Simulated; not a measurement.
# Timings for CaHf7O16: PBE, HSE06 and more

The system is a supercell of composition CaHf7O16. A run at the HSE06 level (24 atoms, 1×1×1 shifted k mesh) finished in 8.9 s, on one NVIDIA H100 GPU and 2 threads of an AMD EPYC 7R13 (Zen 3), building on an earlier run. Every run below took under ten seconds.

Cell: 24 atoms, edges of 7.471, 6.784 and 7.336 Å, angles of 63.8°, 65.7° and 61.7°, 11.83 Å³ per atom. Single points with forces, computed with an electronic-structure code. Settings: a 1×1×1 shifted k mesh; no spin polarisation. Hardware for each run: one NVIDIA H100 GPU and 2 threads of an AMD EPYC 7R13 (Zen 3).

| Method | Basis | Gap (eV) | Largest force (eV/Å) | Wall time | Notes |
| --- | --- | --- | --- | --- | --- |
| PBE | PAW (an earlier set), 550 eV | 0.20 | 0.010 | 2.0 s |  |
| r²SCAN | PAW (an earlier set), 500 eV | 0.22 | 0.198 | 3.9 s |  |
| HSE06 | PAW (an earlier set), 420 eV | 0.91 | 0.251 | 8.9 s | started from an earlier run; also populations and analysis of states |

No ratio to PBE is drawn for r²SCAN or HSE06, since the runs differ in settings. At one k point in this cell, the results of HSE06 may be off.

Times are wall-clock times, each measured once on a shared host, where other jobs can slow it. Other jobs may have used the GPU too. The program was a development build of December 2026, and later builds may differ in speed. Gaps lie between the cell's highest filled and lowest empty level on the k mesh. The 1×1×1 mesh is coarse, and a denser one would cost more. The results hold for the settings shown, and need not be converged.
